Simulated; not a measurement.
# The cost of calculations on C2H4OSi

C2H4OSi (SMILES OC#C[SiH3]) has 8 atoms, and is taken here as neutral and with spin multiplicity 3, which need not be its ground state. A run at the CCSD(T)/cc-pVDZ level (80 basis functions) finished in 78 s, on 1 thread of an Arm Neoverse V1.

Neighbour distances include: Si–C 1.81 Å, C–O 1.30 Å, C–C 1.21 Å, Si–H 1.49 Å. Single points, computed with an electronic-structure code. Settings: cc-pVDZ (80 functions); unrestricted. Each run used 1 thread of an Arm Neoverse V1.

| Method | Energy (hartree) | Correlation energy (hartree) | Wall time | Notes |
| --- | --- | --- | --- | --- |
| PBE | −442.72788 | – | 21 s |  |
| SVWN5 | −440.62282 | – | 10 s |  |
| r²SCAN | −442.95155 | – | 62 s |  |
| HF | −441.61432 | – | 14 s |  |
| B3LYP | −443.08002 | – | 24 s |  |
| HSE06 | −442.74739 | – | 27 s |  |
| ωB97M-V | −442.96891 | – | 4.7 min |  |
| B2PLYP | −442.77080 | – | 30 s | 8 frozen orbitals |
| MP2 | −442.09825 | −0.48393 | 17 s | 8 frozen orbitals |
| RPA@PBE | −442.40753 | −0.86067 | 35 s | 8 frozen orbitals |
| CCSD(T) | −442.16742 | −0.55310 | 78 s | 8 frozen orbitals |

No ratio to PBE is drawn for the higher levels, because of different settings or searches for a lower state. MP2 gives 87 % of the correlation energy of CCSD(T).

The CCSD(T) run was launched with `dft run in.yaml --threads 1 --pin off --max-ram 2610MiB --events-out events.jsonl --progress --plain --runs-dir runs`.

Each time is the wall time of a single run on a host shared with other jobs, which makes it rough. The times of the program are those of a development build of December 2026. Unless noted, its times include a search for a lower state from other starts. The results hold for the settings shown, and need not be converged.
